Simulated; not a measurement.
# What LDA and CCSD(T) cost for GaBSi2H8S

GaBSi2H8S (SMILES [SiH3][SiH2]B[S][GaH2]) has 13 atoms, and is taken here as neutral and with spin multiplicity 1. A run at the CCSD(T)/def2-SVP level (140 basis functions) finished in 15 s, on 4 threads of an Arm Neoverse V2.

Neighbour distances include: Ga–S 2.29 Å, Si–Si 2.34 Å, B–S 1.76 Å, B–Si 2.00 Å. Single points, run with an electronic-structure code. Each one ran with 4 threads of an Arm Neoverse V2.

| Method | Basis | Energy (hartree) | Correlation energy (hartree) | HOMO–LUMO gap (eV) | Dipole (D) | Wall time | Notes |
| --- | --- | --- | --- | --- | --- | --- | --- |
| LDA | def2-TZVPP (317 functions) | −2924.68639 | – | 3.41 | – | 2.3 s |  |
| revPBE-D4 | def2-TZVPP (317 functions) | −2931.44658 | – | 3.55 | – | 3.7 s |  |
| B97M-V | def2-TZVPP (317 functions) | −2931.15647 | – | 3.95 | – | 19 s |  |
| r²SCAN-D4 | def2-TZVPP (317 functions) | −2931.64774 | – | 3.91 | 1.62 | 9.5 s | also forces |
| BHLYP-D4 | def2-TZVPP (317 functions) | −2931.72854 | – | 7.43 | – | 7.5 s |  |
| HSE06-D4 | def2-TZVPP (317 functions) | −2931.06387 | – | 4.67 | – | 8.0 s |  |
| PBE0-D4 | def2-TZVPP (317 functions) | −2931.08843 | – | 5.43 | – | 7.5 s |  |
| B2PLYP | def2-TZVPP (317 functions) | −2930.98079 | – | – | – | 12 s | 25 frozen orbitals |
| MP2 | def2-TZVPP (317 functions) | −2928.81585 | −0.76684 | – | – | 7.5 s | 25 frozen orbitals |
| RPA@PBE | def2-TZVPP (317 functions) | −2929.33964 | −1.38356 | – | – | 9.5 s | 25 frozen orbitals |
| CCSD(T) | def2-SVP (140 functions) | −2928.16072 | −0.72960 | – | – | 15 s | 25 frozen orbitals |

At the same numerical settings on the same kind of machine, B2PLYP/def2-TZVPP took about 5.1 times as long as LDA/def2-TZVPP, MP2/def2-TZVPP about 3.3 times and RPA@PBE/def2-TZVPP about 4.2 times. No ratio to LDA/def2-TZVPP is drawn for r²SCAN-D4/def2-TZVPP or CCSD(T)/def2-SVP, since the runs differ in settings.

The CCSD(T)/def2-SVP run was launched with `dft run in.yaml --threads 4 --pin off --events-out ev --progress --plain --max-ram 10444MiB`.

Times are wall-clock times, each measured once on a host shared with other jobs, which makes it rough. The times of the program are those of a development build of December 2026. Unless noted, its times include a search for a lower state from other starts. The results hold for the settings shown, and need not be converged.
